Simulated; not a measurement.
Timings for CH5AlFPS: revPBE and B2PLYP

CH5AlFPS has 10 atoms, and is taken here as neutral and with spin multiplicity 3, which need not be its ground state. A run at the B2PLYP/aug-pcseg-2 level (357 basis functions) took 77 s, on 4 threads of an Intel Xeon Platinum 8581C (Emerald Rapids). Every run below took under five minutes.

Neighbour distances include: P–S 2.12 Å, Al–S 2.47 Å, C–S 1.89 Å, Al–C 1.98 Å. Single point with forces, run with an electronic-structure code. Settings: aug-pcseg-2 (357 functions); unrestricted; scalar-relativistic. B2PLYP (17 frozen orbitals) took 77 s on 4 threads of an Intel Xeon Platinum 8581C (Emerald Rapids). Result: energy −1124.58648 hartree.

Another geometry was used too. Neighbour distances include: P–S 2.07 Å, Al–S 2.51 Å, C–S 1.93 Å, Al–C 2.01 Å. The geometry need not be a minimum. Single point with forces, computed with an electronic-structure code. Settings: def2-mTZVP (119 functions); unrestricted. revPBE took 3.7 s on 4 threads of an Intel Xeon Platinum 8581C (Emerald Rapids). Result: energy −1122.55874 hartree, dipole 1.89 D.

The B2PLYP/aug-pcseg-2 run was launched with:
    dft run in.yaml --threads 4 --pin off --events-out ev --progress --plain --max-ram 10444MiB

Times are wall-clock times, each measured once on a shared host, where other jobs can slow it. The times of the program are those of a development build of December 2026. Unless noted, its times include a search for a lower state from other starts. Results belong to these settings; their convergence is not shown here.
